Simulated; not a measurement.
# What HF and r²SCAN cost for C5H5NOS2

C5H5NOS2 (SMILES O=S1CCc2cnsc21) has 14 atoms, and is taken here as neutral and with spin multiplicity 1. A run at the r²SCAN-D4/def2-SVP level (159 basis functions) took 2.8 s, on 4 threads of an Arm Neoverse V1. Every run below took under ten seconds.

Neighbour distances include: S–O 1.46 Å, N–S 1.63 Å, C–S 1.71 to 1.88 Å, C–N 1.31 Å. Single points, run with an electronic-structure code. Each one ran with 4 threads of an Arm Neoverse V1.

| Method | Basis | Energy (hartree) | Wall time | Notes |
| --- | --- | --- | --- | --- |
| r²SCAN-D4 | def2-SVP (159 functions) | −1119.10498 | 2.8 s | no search from other starts |
| HF | STO-3G (58 functions) | −1103.68512 | 0.32 s |  |

No ratio is drawn from the two times, since the runs differ in settings.

The r²SCAN-D4/def2-SVP run was launched with `dft run input.yaml --threads 4 --pin off --max-ram 7830MiB --events-out events.jsonl --progress --plain --runs-dir runs`.

Times are wall-clock times, each measured once on a shared host, where other jobs can slow it. The times of the program are those of a development build of December 2026. Unless noted, its times include a search for a lower state from other starts. The results hold for the settings shown, and need not be converged.
